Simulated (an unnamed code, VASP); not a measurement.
# Timings for LuHCl: r²SCAN

The system is a periodic cell of composition LuHCl. A run at the r²SCAN level (24 atoms, 4×4×4 k mesh) finished in 10 s in the unnamed code, on 8 threads of an Intel Xeon 6975P-C (Granite Rapids).

Cell: 24 atoms, space group R-3m, edges of 7.253, 7.253 and 10.141 Å, angles of 69°, 69° and 60°, 17.53 Å³ per atom. Single point with forces, stress and fields on a grid, run with the unnamed code. Settings: plane waves to 500 eV with PAW; a 4×4×4 k mesh; no spin polarisation. r²SCAN took 10 s on 8 threads of an Intel Xeon 6975P-C (Granite Rapids). Result: no gap, pressure 0.0 GPa, largest force 0.087 eV/Å.

Another cell: 24 atoms, space group R-3m, edges of 7.175, 7.175 and 10.278 Å, angles of 69.6°, 69.6° and 60°, 17.47 Å³ per atom. Single point with forces, stress and fields on a grid, run with VASP 6.6.1. Settings: plane waves to 600 eV with PAW (Cl, H, Lu); a 4×4×4 k mesh; no spin polarisation; PBEsol with 1 MPI rank on an AMD EPYC (Zen 5). Result: no gap, pressure 0.4 GPa, largest force 0.181 eV/Å.

The r²SCAN run was launched with `dft run input.yaml --threads 8 --pin off --max-ram 14336MiB --backend cpu --events-out ev --progress --plain --runs-dir out`.

Each time is the wall time of a single run on a shared host, where other jobs can slow it. The unnamed code was a development build of December 2026, and later builds may differ in speed. The results hold for the settings shown, and need not be converged.
